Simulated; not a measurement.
# Timings for SnSiHSF: PBE0 and CCSD(T)

SnSiHSF (SMILES F[Si]#[S]#[SnH]) has 5 atoms, and is taken here as neutral and with spin multiplicity 1. A run at the CCSD(T)/def2-TZVP level (161 basis functions) needed 50 s, on 2 threads of an Arm Neoverse V1. Every run below took under a minute.

Neighbour distances: Sn–S 2.50 Å, Si–S 2.17 Å, Si–F 1.64 Å, Sn–H 1.79 Å. Single points, run with an electronic-structure code. Settings: core potential. Each run used 2 threads of an Arm Neoverse V1.

| Method | Basis | Energy (hartree) | Correlation energy (hartree) | HOMO–LUMO gap (eV) | Dipole (D) | Wall time | Notes |
| --- | --- | --- | --- | --- | --- | --- | --- |
| PBE0 | def2-TZVPD (194 functions) | −1002.22738 | – | 3.78 | 3.24 | 6.3 s | also forces |
| CCSD(T) | def2-TZVP (161 functions) | −1000.85514 | −0.87358 | – | – | 50 s | 15 frozen orbitals |

No ratio is drawn from the two times, since the runs differ in settings.

The CCSD(T)/def2-TZVP run was launched with `dft run input.yaml --threads 2 --pin off --max-ram 4350MiB --events-out events.jsonl --progress --plain --runs-dir runs`.

Each time is the wall time of a single run on a shared host, where other jobs can slow it. The times of the program are those of a development build of December 2026. Unless noted, its times include a search for a lower state from other starts. The results hold for the settings shown, and need not be converged.
